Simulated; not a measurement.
# What PBE and HSE06 cost for TlInTe2

The system is a crystal of composition TlInTe2. A run at the HSE06 level (4 atoms, 4×4×2 k mesh) finished in 39 s, on 4 threads of an Arm Neoverse N1. Every run below took under five minutes.

Cell: 4 atoms, space group P4/mmm, edges of 4.499, 4.499 and 6.197 Å, angles of 90°, 31.36 Å³ per atom. Single points, computed with an electronic-structure code. Settings: no spin polarisation.

| Method | Basis | k mesh | Gap (eV) | Pressure (GPa) | Wall time | Hardware | Notes |
| --- | --- | --- | --- | --- | --- | --- | --- |
| PBE | PAW, 420 eV | 4×4×4 | none | – | 83 s | 4 threads, Arm Neoverse V2 | also fields on a grid and optical spectra |
| r²SCAN | PAW, 500 eV | 4×4×4 | none | – | 76 s | 4 threads, Arm Neoverse V2 | also optical spectra |
| HSE06 | PAW, 420 eV | 4×4×2 | none | 0.2 | 39 s | 4 threads, Arm Neoverse N1 | also forces and stress |

No ratio to PBE is drawn for r²SCAN or HSE06, since the runs differ in hardware or settings.

Starting cell: 4 atoms, space group P4/mmm, edges of 4.431, 4.431 and 6.135 Å, angles of 90°, 30.12 Å³ per atom. Relaxation of cell and atoms, computed with an electronic-structure code. Settings: plane waves to 500 eV with PAW; a 6×6×4 k mesh; no spin polarisation. r²SCAN+rVV10 took 1.9 min on 2 threads of an Intel Xeon at 2.5 GHz (Skylake/Cascade Lake). Result: relaxed volume 30.65 Å³/atom, no gap.

The HSE06 run was launched with `dft run input.yaml --threads 4 --pin off --max-ram 3686MiB --backend cpu --events-out ev --progress --plain --runs-dir out`.

Times are wall-clock times, each measured once on a host shared with other jobs, which makes it rough. The times of the program are those of a development build of December 2026. The 4×4×2 mesh is coarse, and a denser one would cost more. The results hold for the settings shown, and need not be converged.
